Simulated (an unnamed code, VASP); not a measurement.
# The cost of calculations on Pb5Te5

The system is a slab of composition Pb5Te5. A relaxation of the atoms at the r²SCAN level (10 atoms, 6×4×1 k mesh) needed 81 s in the unnamed code, on 4 threads of an Intel Xeon 6975P-C (Granite Rapids).

Starting cell: 10 atoms, edges of 4.622, 6.536 and 23.243 Å, angles of 90°. Relaxation of the atoms, computed with the unnamed code. Settings: plane waves to 500 eV with PAW (an earlier set); a 6×4×1 k mesh; no spin polarisation. r²SCAN took 81 s on 4 threads of an Intel Xeon 6975P-C (Granite Rapids). Result: gap 0.59 eV.

Another structure of this composition, at the start: 10 atoms, edges of 4.646, 6.570 and 23.291 Å, angles of 90°. Relaxation of the atoms, run with VASP 6.6.1. Settings: plane waves to 450 eV with PAW (Pb_d, Te); a 6×4×1 k mesh; no spin polarisation; PBE. Result: gap 0.43 eV.

The r²SCAN run was launched with `dft run input.yaml --threads 4 --pin off --max-ram 12288MiB --backend cpu --events-out ev --progress --plain --runs-dir out`.

Times are wall-clock times, each measured once on a host shared with other jobs, which makes it rough. The unnamed code was a development build of December 2026, and later builds may differ in speed. Gaps lie between the cell's highest filled and lowest empty level on the k mesh. The results hold for the settings shown, and need not be converged.
